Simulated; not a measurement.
# The cost of calculations on LiBH3S

LiBH3S has 6 atoms, and is taken here with a charge of +1 and with spin multiplicity 1. A run at the CCSD(T)/def2-TZVPP level (134 basis functions) took 3.0 s, on 2 threads of an AMD EPYC 9R45 (Zen 5). Every run below took under ten seconds.

Neighbour distances: B–S 1.69 Å, S–H 1.35 Å, B–H 1.18 Å, Li–H 1.68 Å. No bond of normal length joins LiH and BH2S, which come within 2.08 Å. Single points, computed with an electronic-structure code. Settings: def2-TZVPP (134 functions). Each run used 2 threads of an AMD EPYC 9R45 (Zen 5).

| Method | Energy (hartree) | Correlation energy (hartree) | HOMO–LUMO gap (eV) | Wall time | Notes |
| --- | --- | --- | --- | --- | --- |
| PBE-D4 | −431.81057 | – | – | 0.55 s |  |
| r²SCAN-D4 | −431.99633 | – | – | 0.85 s |  |
| B3LYP-D4 | −432.08554 | – | – | 0.60 s |  |
| PBE0-D4 | −431.84685 | – | 3.13 | 0.55 s |  |
| ωB97M-V | −431.98795 | – | – | 1.9 s |  |
| CCSD(T) | −431.48091 | −0.37790 | – | 3.0 s | 6 frozen orbitals |

On like hardware and at like settings, CCSD(T) took about 1.6 times as long as ωB97M-V.

The CCSD(T) run was launched with `dft run in.yaml --threads 2 --pin off --events-out ev --progress --plain --max-ram 4352MiB`.

Times are wall-clock times, each measured once on a shared host, where other jobs can slow it. The program was a development build of December 2026, and later builds may differ in speed. Unless noted, its times include a search for a lower state from other starts. Results belong to these settings; their convergence is not shown here.
